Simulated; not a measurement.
# Timings for Ru7: PBE, MP2 and more

Ru7 has 7 atoms, and is taken here with a charge of +1 and with spin multiplicity 8, which need not be its ground state. A run at the MP2/def2-TZVP level (280 basis functions) needed 3.4 min, on 4 threads of an Intel Xeon 6975P-C (Granite Rapids), building on an earlier run. Every run below took under five minutes.

Neighbour distances: Ru–Ru 2.42 to 3.65 Å. Single points, run with an electronic-structure code. Settings: def2-TZVP (280 functions); unrestricted; no search from other starts; core potential; started from an earlier run. Each one ran with 4 threads of an Intel Xeon 6975P-C (Granite Rapids).

| Method | Energy (hartree) | Correlation energy (hartree) | Wall time | Notes |
| --- | --- | --- | --- | --- |
| PBE-D4 | −664.48912 | – | 24 s | also forces |
| r²SCAN-D4 | −664.47756 | – | 1.7 min |  |
| LC-ωPBE | −663.95015 | – | 93 s |  |
| PBE0-D4 | −663.99276 | – | 2.4 min |  |
| MP2 | −661.62916 | −3.17449 | 3.4 min | no frozen orbitals |

No ratio to PBE-D4 is drawn for the higher levels, since the runs differ in settings. ⟨S²⟩ of the unrestricted determinant reaches 22.82, against 15.75 for a pure spin state.

The MP2 run was launched with `dft run in.yaml --threads 4 --pin off --events-out ev --progress --plain --max-ram 4787MiB`.

Each time is the wall time of a single run on a host shared with other jobs, which makes it rough. The times of the program are those of a development build of December 2026. Results belong to these settings; their convergence is not shown here.
